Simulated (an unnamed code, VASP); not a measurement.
The cost of calculations on K2Ni3S4

The system is a crystal of composition K2Ni3S4. A run at the r²SCAN level (18 atoms, 5×5×5 k mesh) needed 17 s in the unnamed code, on 6 threads of an AMD EPYC 9R45 (Zen 5).

Cell: 18 atoms, space group Fddd, edges of 13.380, 12.762 and 5.644 Å, angles of 83.7°, 71.5° and 24.8°, 18.99 Å³ per atom. Single point with forces and stress, run with VASP 6.6.1. Settings: plane waves to 520 eV with PAW (K_sv, Ni, S); a 6×6×6 k mesh; no spin polarisation; LDA. Result: gap 0.65 eV, pressure 0.0 GPa, largest force 0.005 eV/Å.

Another cell: 18 atoms, space group Fddd, edges of 13.963, 13.340 and 5.778 Å, angles of 83.9°, 71.8° and 24.3°, 20.80 Å³ per atom. Single point with forces and stress, computed with the unnamed code. Settings: plane waves to 500 eV with PAW (an earlier set); a 5×5×5 k mesh; no spin polarisation. r²SCAN took 17 s on 6 threads of an AMD EPYC 9R45 (Zen 5). Result: gap 0.99 eV, pressure −1.1 GPa, largest force 0.387 eV/Å.

The r²SCAN run was launched with:
    dft run input.yaml --threads 6 --pin off --max-ram 14336MiB --backend cpu --events-out ev --progress --plain --runs-dir out

Times are wall-clock times, each measured once on a shared host, where other jobs can slow it. The unnamed code was a development build of December 2026, and later builds may differ in speed. Gaps are read on the k mesh, which can miss the band edges. The results hold for the settings shown, and need not be converged.
